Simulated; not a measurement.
NaLi2N: results and run times by method

The system is a crystal of composition NaLi2N. A run at the r²SCAN level (4 atoms, 9×9×6 k mesh) took 32 s, on 1 thread of an Arm Neoverse V1.

Cell: 4 atoms, space group P6/mmm, edges of 3.650, 3.650 and 4.600 Å, angles of 90°, 90° and 120°, 13.27 Å³ per atom. Single points with forces, stress, Bader charges and fields on a grid, computed with an electronic-structure code. Settings: plane waves to 500 eV with PAW; a 9×9×6 k mesh; no spin polarisation. Each one ran with 1 thread of an Arm Neoverse V1.

Method  Gap (eV)  Pressure (GPa)  Wall time
PBE     none      1.5             29 s
r²SCAN  0.11      0.4             32 s

No cost ratio is given, since the runs differ in settings. r²SCAN gives a gap of 0.11 eV where PBE gives none.

The r²SCAN run was launched with:
    dft run input.yaml --threads 1 --pin off --max-ram 2560MiB --backend cpu --events-out ev --progress --plain --runs-dir out

Each time is the wall time of a single run on a host shared with other jobs, which makes it rough. The times of the program are those of a development build of December 2026. Gaps are read on the k mesh, which can miss the band edges. The results hold for the settings shown, and need not be converged.
